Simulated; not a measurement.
# Timings for AlH2S: PBE, CCSD(T) and more

AlH2S has 4 atoms, and is taken here with a charge of −1 and with spin multiplicity 1. A run at the CCSD(T)/def2-TZVPPD level (133 basis functions) took 5.5 s, on 2 threads of an Arm Neoverse V2. Every run below took under ten seconds.

Neighbour distances: Al–S 2.36 Å, S–H 1.34 Å, Al–H 1.69 Å. Single points, computed with an electronic-structure code. Settings: def2-TZVPPD (133 functions). Hardware for each run: 2 threads of an Arm Neoverse V2.

| Method | Energy (hartree) | Correlation energy (hartree) | HOMO–LUMO gap (eV) | Wall time | Notes |
| --- | --- | --- | --- | --- | --- |
| PBE-D4 | −641.57843 | – | – | 1.0 s |  |
| r²SCAN-D4 | −641.82739 | – | – | 2.2 s |  |
| B3LYP-D4 | −641.93726 | – | – | 1.6 s |  |
| PBE0-D4 | −641.63223 | – | 3.37 | 1.4 s |  |
| ωB97M-V | −641.84146 | – | – | 4.7 s |  |
| CCSD(T) | −640.97528 | −0.31827 | – | 5.5 s | 10 frozen orbitals |

With matching settings and hardware, r²SCAN-D4 took about 2.2 times as long as PBE-D4, ωB97M-V about 4.7 times and CCSD(T) about 5.5 times.

The CCSD(T) run was launched with `dft run in.yaml --threads 2 --pin off --events-out ev --progress --plain --max-ram 4352MiB`.

Times are wall-clock times, each measured once on a shared host, where other jobs can slow it. The times of the program are those of a development build of December 2026. Unless noted, its times include a search for a lower state from other starts. Results belong to these settings; their convergence is not shown here.
